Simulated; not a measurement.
KGa11N12: results and run times by method

The system is a supercell of composition KGa11N12 with a charge of −2 per cell. A run at the HSE06 level (24 atoms, 1×1×1 shifted k mesh) needed 5.7 s, on one NVIDIA H100 GPU and 4 threads of an AMD EPYC 7R13 (Zen 3).

Cell: 24 atoms, edges of 6.361, 6.361 and 9.542 Å, angles of 60°, 11.38 Å³ per atom. Single points with forces, populations and analysis of states, computed with an electronic-structure code. Settings: a 1×1×1 shifted k mesh; no spin polarisation; symmetry off.

Method  Basis        Gap (eV)  Largest force (eV/Å)  Wall time  Hardware
r²SCAN  PAW, 500 eV  2.18      0.182                 8.8 s      4 threads, AMD EPYC 7R13 (Zen 3)
HSE06   PAW, 420 eV  3.30      0.211                 5.7 s      1 × NVIDIA H100 + 4 threads, AMD EPYC 7R13 (Zen 3)

No ratio is drawn from the two times, since the runs differ in hardware and settings. At one k point in this cell, the results of HSE06 may be off.

The HSE06 run was launched with:
    dft run in.yaml --threads 4 --pin off --max-ram 42750MiB --runs-dir r --events-out ev --progress --plain --backend cuda --devices 0, --max-vram 37GiB

Times are wall-clock times, each measured once on a host shared with other jobs, which makes it rough. Other jobs may have used the GPU too. The program was a development build of December 2026, and later builds may differ in speed. Gaps lie between the cell's highest filled and lowest empty level on the k mesh. The 1×1×1 mesh is coarse, and a denser one would cost more. The results hold for the settings shown, and need not be converged.
